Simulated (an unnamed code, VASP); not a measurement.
# Timings for HfNi: PBE and r²SCAN

The system is a crystal of composition HfNi. A run at the r²SCAN level (2 atoms, 10×10×10 k mesh) took 49 s in the unnamed code, on 2 threads of an Arm Neoverse V2.

Cell: 2 atoms, space group Pm-3m, edges of 3.182 Å, angles of 90°, 16.11 Å³ per atom. Single points with forces and stress, computed with the unnamed code. Settings: a 10×10×10 k mesh. Hardware for each run: 2 threads of an Arm Neoverse V2.
- PBE (plane waves to 420 eV with PAW; no spin polarisation): 1.3 s; no gap, pressure 0.0 GPa
- r²SCAN (plane waves to 500 eV with PAW; spin-polarised; also populations and fields on a grid): 49 s; no gap, pressure −3.6 GPa, net moment 0.01 μB

No ratio is drawn from the two times, since the runs differ in settings.

Starting cell: 2 atoms, space group Pm-3m, edges of 3.226 Å, angles of 90°, 16.79 Å³ per atom. Relaxation of cell and atoms, run with VASP 6.6.1. Further output: populations. Settings: plane waves to 660 eV with PAW (Hf_pv, Ni); a 6×6×6 k mesh; spin-polarised; r²SCAN. Result: relaxed volume 15.74 Å³/atom, no gap.

The r²SCAN (unnamed code) run was launched with `dft run input.yaml --threads 2 --pin off --max-ram 2662MiB --backend cpu --events-out ev --progress --plain --runs-dir out`.

Each time is the wall time of a single run on a shared host, where other jobs can slow it. The times of the unnamed code are those of a development build of December 2026. With spin, its times can include a search for a lower state. Some runs may not have reached the lowest state. The results hold for the settings shown, and need not be converged.
